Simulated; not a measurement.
# CH5MgN: results and run times by method

CH5MgN has 8 atoms, and is taken here with a charge of +1 and with spin multiplicity 2. A run at the CCSD(T)/def2-TZVPP level (164 basis functions) took 57 s, on 4 threads of an Arm Neoverse V2, building on an earlier run.

Neighbour distances: Mg–N 1.90 Å, Mg–C 2.09 Å, N–H 1.01 Å, C–H 1.09 Å. Single points, computed with an electronic-structure code. Settings: unrestricted. Each run used 4 threads of an Arm Neoverse V2.

| Method | Basis | Energy (hartree) | Correlation energy (hartree) | Wall time | Notes |
| --- | --- | --- | --- | --- | --- |
| PBE-D4 | def2-TZVP (124 functions) | −295.43797 | – | 0.95 s | no search from other starts; started from an earlier run |
| r²SCAN-D4 | def2-TZVP (124 functions) | −295.60307 | – | 2.1 s | no search from other starts; started from an earlier run |
| PBE0-D4 | def2-TZVP (124 functions) | −295.45916 | – | 2.6 s |  |
| PBE0-DH | def2-mTZVPP (82 functions) | −295.42716 | – | 8.5 s | 3 frozen orbitals; also forces |
| CCSD(T) | def2-TZVPP (164 functions) | −295.22564 | −0.60402 | 57 s | 3 frozen orbitals; no search from other starts; started from an earlier run |

No ratio to PBE-D4/def2-TZVP is drawn for the higher levels, because of different settings or a start from an earlier run.

The CCSD(T)/def2-TZVPP run was launched with `dft run in.yaml --threads 4 --pin off --events-out ev --progress --plain --max-ram 3916MiB`.

Each time is the wall time of a single run on a shared host, where other jobs can slow it. The program was a development build of December 2026, and later builds may differ in speed. Unless noted, its times include a search for a lower state from other starts. The results hold for the settings shown, and need not be converged.
